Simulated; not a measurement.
How long does CCSD(T) take for CH2OSZn?

CH2OSZn has 6 atoms, and is taken here as neutral and with spin multiplicity 1. A run at the CCSD(T)/def2-TZVPP level (196 basis functions) needed 75 s, on 2 threads of an AMD EPYC 7B13 (Zen 3). Every run below took under five minutes.

Neighbour distances include: Zn–S 2.18 Å, Zn–O 1.86 Å, Zn–C 2.36 Å, C–S 1.90 Å. Single points, run with an electronic-structure code. Hardware for each run: 2 threads of an AMD EPYC 7B13 (Zen 3).

Method      Basis                       Energy (hartree)  Correlation energy (hartree)  HOMO–LUMO gap (eV)  Dipole (D)  Wall time  Notes
LDA         def2-TZVPP (196 functions)  −2287.00828       –                             1.32                –           1.7 s
revPBE-D4   def2-TZVPP (196 functions)  −2291.94694       –                             1.41                –           2.6 s
B97M-V      def2-TZVPP (196 functions)  −2291.67349       –                             1.59                –           8.5 s
r²SCAN-D4   def2-TZVPP (196 functions)  −2292.05644       –                             1.72                3.08        5.5 s      also forces
HSE06-D4    def2-TZVPP (196 functions)  −2291.63045       –                             2.48                –           4.1 s
PBE0-D4     def2-TZVPP (196 functions)  −2291.64457       –                             3.25                –           3.6 s
r²SCANh-D4  def2-TZVPP (196 functions)  −2292.03051       –                             2.43                –           6.5 s
B2PLYP      def2-TZVPP (196 functions)  −2291.66560       –                             –                   –           6.5 s      16 frozen orbitals
MP2         def2-QZVPP (344 functions)  −2290.47097       −1.16055                      –                   –           18 s       16 frozen orbitals
RPA@PBE     def2-TZVPP (196 functions)  −2290.71623       −1.54695                      –                   –           5.5 s      16 frozen orbitals
CCSD(T)     def2-TZVPP (196 functions)  −2290.34499       −1.09410                      –                   –           75 s       16 frozen orbitals

At the same numerical settings on the same kind of machine, B2PLYP/def2-TZVPP took about 3.8 times as long as LDA/def2-TZVPP, RPA@PBE/def2-TZVPP about 3.2 times and CCSD(T)/def2-TZVPP about 44 times. No ratio to LDA/def2-TZVPP is drawn for r²SCAN-D4/def2-TZVPP or MP2/def2-QZVPP, since the runs differ in settings.

The CCSD(T)/def2-TZVPP run was launched with:
    dft run in.yaml --threads 2 --pin off --events-out ev --progress --plain --max-ram 4352MiB

Times are wall-clock times, each measured once on a shared host, where other jobs can slow it. The times of the program are those of a development build of December 2026. Unless noted, its times include a search for a lower state from other starts. Results belong to these settings; their convergence is not shown here.
